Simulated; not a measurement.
# Cd3Zn5Si8P16 at 2 levels of theory: results, times and hardware

The system is a periodic cell of composition Cd3Zn5Si8P16. A run at the HSE06 level (64 atoms, 1×1×1 k mesh) took 22 s, on one NVIDIA GB300 GPU and 8 threads of an Arm Neoverse V2. Every run below took under a minute.

Cell: 64 atoms, space group P1, edges of 10.909, 10.915 and 10.493 Å, angles of 90°, 19.52 Å³ per atom. Single point with forces, populations and analysis of states, run with an electronic-structure code. Settings: plane waves to 420 eV with PAW; a 1×1×1 k mesh; no spin polarisation. HSE06 took 22 s on one NVIDIA GB300 GPU and 8 threads of an Arm Neoverse V2. Result: gap 1.97 eV, largest force 0.511 eV/Å.

The forces show that the atoms are well away from equilibrium.

Starting cell: 64 atoms, space group P1, edges of 10.927, 10.927 and 10.466 Å, angles of 90°, 19.53 Å³ per atom. Relaxation of the atoms and part of the cell, run with an electronic-structure code. Further output: populations. Settings: plane waves to 420 eV with PAW; a 1×1×1 shifted k mesh; no spin polarisation; symmetry off. PBEsol took 10 s on one NVIDIA GB300 GPU and 8 threads of an Arm Neoverse V2. Result: relaxed volume 19.52 Å³/atom, gap 1.78 eV.

The HSE06 run was launched with `dft run in.yaml --threads 8 --pin off --max-ram 118750MiB --runs-dir r --events-out ev --progress --plain --backend cuda --devices 0,`.

Each time is the wall time of a single run on a shared host, where other jobs can slow it. Other jobs may have used the GPU too. The times of the program are those of a development build of December 2026. Gaps are read on the k mesh, which can miss the band edges. Results belong to these settings; their convergence is not shown here.
